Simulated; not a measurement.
# The cost of calculations on Si63C63F

The system is a supercell of composition Si63C63F with a charge of +1 per cell. A run at the HSE06 level (127 atoms, 1×1×1 shifted k mesh) finished in 1.7 min, on one NVIDIA H100 GPU and 4 threads of an AMD EPYC 7R13 (Zen 3), building on an earlier run. Every run below took under five minutes.

Cell: 127 atoms, edges of 12.388 Å, angles of 60°, 10.58 Å³ per atom. Single points with forces, run with an electronic-structure code. Settings: spin-polarised; total moment held. Hardware for each run: one NVIDIA H100 GPU and 4 threads of an AMD EPYC 7R13 (Zen 3).
- PBE (plane waves to 420 eV with PAW (an earlier set); 2×2×2 shifted mesh; started from an earlier run; also populations, field gradients and analysis of states): 33 s; gap 0.58 eV, largest force 0.176 eV/Å, net moment 2.00 μB
- r²SCAN (plane waves to 500 eV with PAW (an earlier set); 2×2×2 shifted mesh): 28 s; gap 1.03 eV, largest force 0.160 eV/Å, net moment 2.00 μB
- HSE06 (plane waves to 420 eV with PAW (an earlier set); 1×1×1 shifted mesh; started from an earlier run; also populations, field gradients and analysis of states): 1.7 min; gap 1.48 eV, largest force 0.255 eV/Å, net moment 2.00 μB

No ratio to PBE is drawn for r²SCAN or HSE06, since the runs differ in settings.

Each time is the wall time of a single run on a shared host, where other jobs can slow it. Other jobs may have used the GPU too. The program was a development build of December 2026, and later builds may differ in speed. With spin, its times can include a search for a lower state. Gaps lie between the cell's highest filled and lowest empty level on the k mesh. The results hold for the settings shown, and need not be converged.
